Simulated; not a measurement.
The cost of calculations on GaAlSnH2F2

GaAlSnH2F2 has 7 atoms, and is taken here as neutral and with spin multiplicity 1. A run at the r²SCAN-D4/def2-SVP level (114 basis functions) took 1.8 s, on 2 threads of an Intel Xeon 6975P-C (Granite Rapids). Every run below took under ten seconds.

Neighbour distances include: Al–Sn 2.64 Å, Ga–F 1.97 Å, Al–F 1.73 Å, Sn–H 1.82 Å. No bond of normal length joins AlSnH2F and GaF, which come within 2.43 Å. Single points, run with an electronic-structure code. Each one ran with 2 threads of an Intel Xeon 6975P-C (Granite Rapids).

Method     Basis                     Energy (hartree)  HOMO–LUMO gap (eV)  Wall time  Notes
r²SCAN-D4  def2-SVP (114 functions)  −2582.07256       2.67                1.8 s      no search from other starts; core potential
HF         STO-3G (66 functions)     −8300.39220       –                   4.8 s

No cost ratio is given, since the runs differ in settings.

The r²SCAN-D4/def2-SVP run was launched with:
    dft run input.yaml --threads 2 --pin off --max-ram 4350MiB --events-out events.jsonl --progress --plain --runs-dir runs

Times are wall-clock times, each measured once on a host shared with other jobs, which makes it rough. The program was a development build of December 2026, and later builds may differ in speed. Unless noted, its times include a search for a lower state from other starts. Results belong to these settings; their convergence is not shown here.
